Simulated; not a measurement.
# What PBE and CCSD(T) cost for MnCl3

MnCl3 has 4 atoms, and is taken here as neutral and with spin multiplicity 5, which need not be its ground state. A run at the CCSD(T)/def2-TZVP level (156 basis functions) finished in 2.3 min, on 4 threads of an Arm Neoverse V1, building on an earlier run. Every run below took under five minutes.

Neighbour distances: Mn–Cl 2.14 to 2.15 Å. Single points, computed with an electronic-structure code. Settings: unrestricted; no search from other starts. Each run used 4 threads of an Arm Neoverse V1.

| Method | Basis | Energy (hartree) | Correlation energy (hartree) | Wall time | Notes |
| --- | --- | --- | --- | --- | --- |
| BLYP-D4 | def2-TZVP (156 functions) | −2531.86275 | – | 3.1 s | started from an earlier run |
| PBE-D4 | def2-TZVP (156 functions) | −2531.01594 | – | 2.9 s | started from an earlier run |
| r²SCAN-D4 | def2-TZVP (156 functions) | −2531.70127 | – | 7.5 s | started from an earlier run |
| HF | 6-31G (66 functions) | −2528.20103 | – | 1.3 s |  |
| PBE0-D4 | def2-TZVP (156 functions) | −2531.12502 | – | 6.5 s | started from an earlier run |
| r²SCANh-D4 | def2-TZVP (156 functions) | −2531.67751 | – | 9.5 s | started from an earlier run |
| ωB97X-V | def2-TZVP (156 functions) | −2531.42744 | – | 17 s | started from an earlier run |
| RPA@PBE | def2-TZVP (156 functions) | −2529.91112 | −1.59325 | 4.5 s | 20 frozen orbitals; started from an earlier run |
| CCSD(T) | def2-TZVP (156 functions) | −2529.51972 | −1.05165 | 2.3 min | 20 frozen orbitals; started from an earlier run |

No ratio to PBE-D4/def2-TZVP is drawn for the higher levels, because of different settings or a start from an earlier run. ⟨S²⟩ of the unrestricted determinant reaches 6.67, against 6.00 for a pure spin state.

The CCSD(T)/def2-TZVP run was launched with `dft run in.yaml --threads 4 --pin off --events-out ev --progress --plain --max-ram 3916MiB`.

Times are wall-clock times, each measured once on a shared host, where other jobs can slow it. The times of the program are those of a development build of December 2026. The results hold for the settings shown, and need not be converged.
